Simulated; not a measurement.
How long does CCSD(T) take for Ca4O4?

Ca4O4 has 8 atoms, and is taken here as neutral and with spin multiplicity 1. A run at the CCSD(T)/def2-SVP level (152 basis functions) needed 48 s, on 4 threads of an Intel Xeon Platinum 8259CL (Cascade Lake), building on an earlier run. Every run below took under a minute.

Neighbour distances: Ca–Ca 3.89 Å, Ca–O 2.05 to 2.06 Å. Single points, computed with an electronic-structure code. Settings: no search from other starts. Each run used 4 threads of an Intel Xeon Platinum 8259CL (Cascade Lake).

Method     Basis                      Energy (hartree)  Correlation energy (hartree)  HOMO–LUMO gap (eV)  Dipole (D)  Wall time  Notes
PBE-D4     def2-TZVP (268 functions)  −3010.54747       –                             2.00                0.05        6.5 s      started from an earlier run; also forces
B97M-V     def2-TZVP (268 functions)  −3010.92647       –                             2.28                –           19 s       started from an earlier run
r²SCAN-D4  def2-TZVP (268 functions)  −3011.44183       –                             2.63                –           8.5 s      started from an earlier run
HF         6-31G (144 functions)      −3006.54541       –                             8.62                –           2.4 s
BHLYP-D4   def2-TZVP (268 functions)  −3011.58445       –                             5.70                –           10 s       started from an earlier run
HSE06-D4   def2-TZVP (268 functions)  −3010.63275       –                             3.23                –           9.5 s      started from an earlier run
ωB97M-V    def2-TZVP (268 functions)  −3011.51839       –                             7.06                –           22 s       started from an earlier run
MP2        def2-TZVP (268 functions)  −3008.70895       −1.84541                      –                   –           10 s       24 frozen orbitals; started from an earlier run
RPA@PBE    def2-TZVP (268 functions)  −3009.46127       −2.74502                      –                   –           13 s       24 frozen orbitals; started from an earlier run
CCSD(T)    def2-SVP (152 functions)   −3007.51824       −1.34331                      –                   –           48 s       24 frozen orbitals; started from an earlier run

No ratio to PBE-D4/def2-TZVP is drawn for the higher levels, since the runs differ in settings.

The CCSD(T)/def2-SVP run was launched with:
    dft run in.yaml --threads 4 --pin off --events-out ev --progress --plain --max-ram 8704MiB

Times are wall-clock times, each measured once on a shared host, where other jobs can slow it. The program was a development build of December 2026, and later builds may differ in speed. Results belong to these settings; their convergence is not shown here.
